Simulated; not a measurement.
# AgAlS2 at 2 levels of theory: results, times and hardware

The system is a crystal of composition AgAlS2. A run at the HSE06 level (4 atoms, 4×4×4 k mesh) finished in 12 s, on 4 threads of an Arm Neoverse V1. Every run below took under a minute.

Cell: 4 atoms, space group R-3m, edges of 6.810 Å, angles of 29.9°, 17.39 Å³ per atom. Single points with forces and stress, computed with an electronic-structure code. Settings: no spin polarisation. Hardware for each run: 4 threads of an Arm Neoverse V1.
- r²SCAN (plane waves to 500 eV with PAW; 6×6×6 mesh): 2.4 s; gap 1.50 eV, pressure 0.0 GPa, largest force 0.007 eV/Å
- HSE06 (plane waves to 420 eV with PAW; 4×4×4 mesh): 12 s; gap 2.11 eV, pressure 0.1 GPa, largest force 0.202 eV/Å

No cost ratio is given, since the runs differ in settings.

The HSE06 run was launched with `dft run input.yaml --threads 4 --pin off --max-ram 3686MiB --backend cpu --events-out ev --progress --plain --runs-dir out`.

Each time is the wall time of a single run on a host shared with other jobs, which makes it rough. The times of the program are those of a development build of December 2026. Gaps are read on the k mesh, which can miss the band edges. Results belong to these settings; their convergence is not shown here.
